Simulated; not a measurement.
# Timings for C2H8Ge2: HF and r²SCAN

C2H8Ge2 (SMILES [CH3][GeH2][CH2][GeH]) has 12 atoms, and is taken here as neutral and with spin multiplicity 1. A run at the r²SCAN-D4/def2-SVP level (132 basis functions) took 1.3 s, on 2 threads of an Intel Xeon 6975P-C (Granite Rapids).

Neighbour distances: Ge–C 1.97 to 2.01 Å, Ge–H 1.50 to 1.62 Å, C–H 1.09 Å. Single points, computed with an electronic-structure code. Hardware for each run: 2 threads of an Intel Xeon 6975P-C (Granite Rapids).

| Method | Basis | Energy (hartree) | Wall time | Notes |
| --- | --- | --- | --- | --- |
| r²SCAN-D4 | def2-SVP (132 functions) | −4234.34469 | 1.3 s | no search from other starts |
| HF | STO-3G (54 functions) | −4182.95304 | 0.24 s |  |

No ratio is drawn from the two times, since the runs differ in settings.

The r²SCAN-D4/def2-SVP run was launched with `dft run input.yaml --threads 2 --pin off --max-ram 4350MiB --events-out events.jsonl --progress --plain --runs-dir runs`.

Times are wall-clock times, each measured once on a host shared with other jobs, which makes it rough. The times of the program are those of a development build of December 2026. Unless noted, its times include a search for a lower state from other starts. Results belong to these settings; their convergence is not shown here.
